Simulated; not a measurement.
# C5H7FO2 at 4 levels of theory: results, times and hardware

C5H7FO2 (SMILES O=C1CCC1OCF) has 15 atoms, and is taken here as neutral and with spin multiplicity 1. A run at the CCSD(T)/def2-SVP level (147 basis functions) needed 29 s, on 2 threads of an Intel Xeon 6975P-C (Granite Rapids). Every run below took under a minute.

Neighbour distances: C–F 1.38 Å, C–O 1.20 to 1.40 Å, C–C 1.53 to 1.55 Å, C–H 1.10 to 1.11 Å. Single points, computed with an electronic-structure code. Hardware for each run: 2 threads of an Intel Xeon 6975P-C (Granite Rapids).

| Method | Basis | Energy (hartree) | Correlation energy (hartree) | HOMO–LUMO gap (eV) | Dipole (D) | Wall time | Notes |
| --- | --- | --- | --- | --- | --- | --- | --- |
| PBE0 | def2-SVPD (225 functions) | −444.21008 | – | 6.13 | 2.36 | 6.6 s | also forces |
| MP2 | def2-TZVPP (346 functions) | −444.24300 | −1.52766 | – | – | 15 s | 8 frozen orbitals |
| CCSD(T) | def2-SVP (147 functions) | −443.50223 | −1.30915 | – | – | 29 s | 8 frozen orbitals |

No ratio to PBE0/def2-SVPD is drawn for MP2/def2-TZVPP or CCSD(T)/def2-SVP, since the runs differ in settings.

Another geometry was used too. Neighbour distances: C–F 1.38 Å, C–O 1.20 to 1.42 Å, C–C 1.51 to 1.54 Å, C–H 1.09 to 1.10 Å. Single point, run with an electronic-structure code. Settings: def2-SVP (147 functions); no search from other starts. r²SCAN-D4 took 2.3 s on 2 threads of an Intel Xeon 6975P-C (Granite Rapids). Result: energy −444.42151 hartree, HOMO–LUMO gap 3.91 eV.

The CCSD(T)/def2-SVP run was launched with `dft run input.yaml --threads 2 --pin off --max-ram 5220MiB --events-out events.jsonl --progress --plain --runs-dir runs`.

Each time is the wall time of a single run on a host shared with other jobs, which makes it rough. The times of the program are those of a development build of December 2026. Unless noted, its times include a search for a lower state from other starts. Results belong to these settings; their convergence is not shown here.
